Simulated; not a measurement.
# C2HSi: results and run times by method

C2HSi has 4 atoms, and is taken here as neutral and with spin multiplicity 2. A run at the CCSD(T)/def2-TZVPP level (118 basis functions) took 32 s, on one NVIDIA H100 GPU and 2 threads of an AMD EPYC 7R13 (Zen 3). Every run below took under five minutes.

Neighbour distances: Si–C 1.66 to 1.81 Å, C–H 1.08 Å. Single points, run with an electronic-structure code.

| Method | Basis | Energy (hartree) | Correlation energy (hartree) | Wall time | Hardware | Notes |
| --- | --- | --- | --- | --- | --- | --- |
| PBE | cc-pVDZ (51 functions) | −365.74051 | – | 8.5 s | 1 thread, Arm Neoverse V1 | unrestricted |
| r²SCAN | cc-pVDZ (51 functions) | −365.91423 | – | 21 s | 1 thread, Arm Neoverse V1 | unrestricted |
| HF | cc-pVDZ (51 functions) | −364.97867 | – | 4.2 s | 1 thread, Arm Neoverse V1 | unrestricted |
| B3LYP | cc-pVDZ (51 functions) | −366.00086 | – | 7.5 s | 1 thread, Arm Neoverse V1 | unrestricted |
| PBE0 | cc-pVDZ (51 functions) | −365.75929 | – | 9.0 s | 1 thread, Arm Neoverse V1 | unrestricted |
| ωB97M-V | cc-pVDZ (51 functions) | −365.92377 | – | 34 s | 1 thread, Arm Neoverse V1 | unrestricted |
| B2PLYP | cc-pVDZ (51 functions) | −365.76412 | – | 15 s | 1 thread, Arm Neoverse V1 | 7 frozen orbitals; unrestricted |
| MP2 | cc-pVDZ (51 functions) | −365.22672 | −0.30866 | 0.36 s | 1 thread, Arm Neoverse V1 | 7 frozen orbitals; restricted open-shell; no search from other starts |
| RPA@PBE | cc-pVDZ (51 functions) | −365.45568 | −0.56959 | 11 s | 1 thread, Arm Neoverse V1 | 7 frozen orbitals; unrestricted |
| RPA@PBE | cc-pVTZ (108 functions) | −365.59702 | −0.68173 | 18 s | 1 × NVIDIA H100 + 2 threads, AMD EPYC 7R13 (Zen 3) | 7 frozen orbitals; unrestricted |
| MRCISD+Q(9,9) | cc-pVDZ (51 functions) | −365.30787 | – | 18 s | 1 thread, Arm Neoverse V1 | frozen core; restricted open-shell |

No ratio to PBE/cc-pVDZ is drawn for the higher levels, because of different hardware or settings or searches for a lower state. ⟨S²⟩ of the unrestricted determinant reaches 2.41, against 0.75 for a pure spin state.

Another geometry was used too. Neighbour distances: Si–C 1.70 to 1.74 Å, C–H 1.08 Å. Single points, computed with an electronic-structure code. Settings: unrestricted.

| Method | Basis | Energy (hartree) | Correlation energy (hartree) | Wall time | Hardware | Notes |
| --- | --- | --- | --- | --- | --- | --- |
| PBE | def2-QZVPP (214 functions) | −365.78490 | – | 1.7 min | 1 thread, Arm Neoverse V2 |  |
| CCSD(T) | def2-TZVPP (118 functions) | −365.38802 | −0.39288 | 32 s | 1 × NVIDIA H100 + 2 threads, AMD EPYC 7R13 (Zen 3) | 7 frozen orbitals |

No cost ratio is given, since the runs differ in hardware and settings. Some correlated runs don't start from the lowest Hartree–Fock determinant. ⟨S²⟩ of the unrestricted determinant reaches 2.41, against 0.75 for a pure spin state. The T1 diagnostic reaches 0.095, so coupled cluster is less dependable here than usual.

The CCSD(T)/def2-TZVPP run was launched with `dft run in.yaml --threads 2 --pin off --events-out ev --progress --plain --max-ram 24576MiB --backend cuda --devices 0, --max-vram 18GiB`.

Each time is the wall time of a single run on a host shared with other jobs, which makes it rough. Other jobs may have used the GPU too. The times of the program are those of a development build of December 2026. Unless noted, its times include a search for a lower state from other starts. Results belong to these settings; their convergence is not shown here.
